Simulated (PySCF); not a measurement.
How long does CCSD(T) take for SnH2Cl2?

SnH2Cl2 has 5 atoms, and is taken here as neutral and with spin multiplicity 1. A run at the CCSD(T)/def2-TZVPP level (162 basis functions) needed 2.1 min in PySCF, on 2 threads of an AMD EPYC 9R45 (Zen 5). Every run below took under five minutes.

Neighbour distances: Sn–Cl 2.37 to 2.83 Å, Sn–H 1.88 Å, Cl–H 1.42 Å. The geometry comes from a search for a transition state. Single points, computed with PySCF 2.14.0. Settings: def2-TZVPP (162 functions); density fitting; core potential. Hardware for each run: 2 threads of an AMD EPYC 9R45 (Zen 5).

Method     Energy (hartree)  Correlation energy (hartree)  HOMO–LUMO gap (eV)  Dipole (D)  Wall time  Notes
PBE-D4     −1135.60336       –                             3.39                2.70        5.1 s
SVWN5      −1132.67159       –                             3.28                2.67        3.9 s
r²SCAN-D4  −1135.99597       –                             3.80                2.77        7.2 s
B3LYP-D4   −1136.08958       –                             4.74                2.90        3.3 s
PBE0-D4    −1135.67853       –                             5.12                2.86        3.6 s
ωB97M-V    −1135.86827       –                             8.88                2.87        18 s
PBE-QIDH   −1135.30385       –                             –                   –           3.6 s      14 frozen orbitals
MP2        −1134.28607       −0.72224                      –                   –           1.2 s      14 frozen orbitals
CCSD(T)    −1134.34361       −0.77978                      –                   –           2.1 min    14 frozen orbitals

With matching settings and hardware, ωB97M-V took about 3.6 times as long as PBE-D4, PBE-QIDH about 0.71 times and CCSD(T) about 25 times. A ratio under one can come from fewer iterations or a quieter host. No ratio to PBE-D4 is drawn for MP2, because of a very short run. MP2 gives 93 % of the correlation energy of CCSD(T).

The CCSD(T) run was launched with:
    python input.py

Times are wall-clock times, each measured once on a shared host, where other jobs can slow it. The results hold for the settings shown, and need not be converged.
